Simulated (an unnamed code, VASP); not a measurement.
# Cd2Te at 2 levels of theory: results, times and hardware

The system is a crystal of composition Cd2Te. A run at the r²SCAN level (6 atoms, 6×6×6 k mesh) finished in 44 s in the unnamed code, on 1 thread of an Intel Xeon at 2.7 GHz.

Starting cell: 6 atoms, space group R32, edges of 8.007 Å, angles of 37.9°, 28.92 Å³ per atom. Relaxation of cell and atoms, computed with VASP 6.6.1. Settings: plane waves to 500 eV with PAW (Cd, Te); a 6×6×6 k mesh; no spin polarisation; PBE. Result: relaxed volume 29.27 Å³/atom, no gap.

A busy host probably lengthened the run of PBE.

Another cell: 6 atoms, space group R32, edges of 8.207 Å, angles of 36.6°, 29.27 Å³ per atom. Single point with forces and stress, computed with the unnamed code. Settings: plane waves to 500 eV with PAW; a 6×6×6 k mesh; no spin polarisation. r²SCAN took 44 s on 1 thread of an Intel Xeon at 2.7 GHz. Result: no gap, pressure −1.3 GPa, largest force 0.121 eV/Å.

The r²SCAN run was launched with `dft run input.yaml --threads 1 --pin off --max-ram 2560MiB --backend cpu --events-out ev --progress --plain --runs-dir out`.

Times are wall-clock times, each measured once on a shared host, where other jobs can slow it. The times of the unnamed code are those of a development build of December 2026. Results belong to these settings; their convergence is not shown here.
